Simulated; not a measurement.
# C7H8S: results and run times by method

C7H8S (SMILES CC1=CC=CC(=S)C1) has 16 atoms, and is taken here as neutral and with spin multiplicity 1. A run at the CCSD(T)/def2-SVP level (156 basis functions) finished in 58 s, on 4 threads of an Arm Neoverse V1. Every run below took under a minute.

Neighbour distances: C–S 1.65 Å, C–C 1.35 to 1.51 Å, C–H 1.09 to 1.11 Å. Single points, run with an electronic-structure code. Each one ran with 4 threads of an Arm Neoverse V1.

| Method | Basis | Energy (hartree) | Correlation energy (hartree) | Wall time | Notes |
| --- | --- | --- | --- | --- | --- |
| MP2 | def2-TZVPP (371 functions) | −668.63066 | −1.29442 | 21 s | 12 frozen orbitals |
| CCSD(T) | def2-SVP (156 functions) | −668.07590 | −1.17010 | 58 s | 12 frozen orbitals |

No ratio is drawn from the two times, since the runs differ in settings.

Another geometry was used too. Neighbour distances: C–S 1.65 Å, C–C 1.35 to 1.50 Å, C–H 1.08 to 1.10 Å. Single point, computed with an electronic-structure code. Settings: def2-SVP (156 functions); no search from other starts. r²SCAN-D4 took 2.7 s on 4 threads of an Arm Neoverse V1. Result: energy −669.21267 hartree.

The CCSD(T)/def2-SVP run was launched with `dft run input.yaml --threads 4 --pin off --max-ram 7830MiB --events-out events.jsonl --progress --plain --runs-dir runs`.

Each time is the wall time of a single run on a host shared with other jobs, which makes it rough. The program was a development build of December 2026, and later builds may differ in speed. Unless noted, its times include a search for a lower state from other starts. Results belong to these settings; their convergence is not shown here.
